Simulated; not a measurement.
# The cost of calculations on ZnAlSiH3F

ZnAlSiH3F (SMILES [F][AlH][Zn][SiH2+]) has 7 atoms, and is taken here with a charge of +1 and with spin multiplicity 1. A run at the r²SCAN-D4/def2-SVP level (96 basis functions) needed 5.7 s, on 1 thread of an Intel Xeon at 2.5 GHz (Skylake/Cascade Lake). Every run below took under ten seconds.

Neighbour distances include: Zn–Si 2.73 Å, Zn–Al 2.48 Å, Al–F 1.65 Å, Si–H 1.48 Å. Single points, computed with an electronic-structure code. Each run used 1 thread of an Intel Xeon at 2.5 GHz (Skylake/Cascade Lake).

| Method | Basis | Energy (hartree) | HOMO–LUMO gap (eV) | Wall time | Notes |
| --- | --- | --- | --- | --- | --- |
| r²SCAN-D4 | def2-SVP (96 functions) | −2412.08013 | 1.70 | 5.7 s | no search from other starts |
| HF | STO-3G (44 functions) | −2381.50798 | – | 7.2 s |  |

No cost ratio is given, since the runs differ in settings.

The r²SCAN-D4/def2-SVP run was launched with `dft run input.yaml --threads 1 --pin off --max-ram 2610MiB --events-out events.jsonl --progress --plain --runs-dir runs`.

Each time is the wall time of a single run on a shared host, where other jobs can slow it. The program was a development build of December 2026, and later builds may differ in speed. Unless noted, its times include a search for a lower state from other starts. Results belong to these settings; their convergence is not shown here.
